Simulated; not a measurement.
The cost of calculations on SiHClF

SiHClF has 4 atoms, and is taken here with a charge of +1 and with spin multiplicity 1. A run at the CCSD(T)/def2-TZVPP level (129 basis functions) needed 10 s, on 2 threads of an Arm Neoverse V2.

Neighbour distances: Si–F 1.65 Å, Si–H 1.51 Å. No bond of normal length joins SiHF and Cl, which come within 2.01 Å. Single points, computed with an electronic-structure code. Settings: def2-TZVPP (129 functions). Hardware for each run: 2 threads of an Arm Neoverse V2.

Method     Energy (hartree)  Correlation energy (hartree)  HOMO–LUMO gap (eV)  Wall time  Notes
PBE-D4     −849.34169        –                             –                   1.5 s
r²SCAN-D4  −849.65409        –                             –                   3.6 s
B3LYP-D4   −849.79769        –                             –                   1.2 s
PBE0-D4    −849.37709        –                             2.31                1.1 s
ωB97M-V    −849.67480        –                             –                   4.0 s
CCSD(T)    −848.67287        −0.62019                      –                   10 s       11 frozen orbitals

At the same numerical settings on the same kind of machine, r²SCAN-D4 took about 2.4 times as long as PBE-D4, ωB97M-V about 2.7 times and CCSD(T) about 6.6 times. The T1 diagnostic reaches 0.071, so coupled cluster is less dependable here than usual.

The CCSD(T) run was launched with:
    dft run in.yaml --threads 2 --pin off --events-out ev --progress --plain --max-ram 4352MiB

Times are wall-clock times, each measured once on a host shared with other jobs, which makes it rough. The times of the program are those of a development build of December 2026. Unless noted, its times include a search for a lower state from other starts. The results hold for the settings shown, and need not be converged.
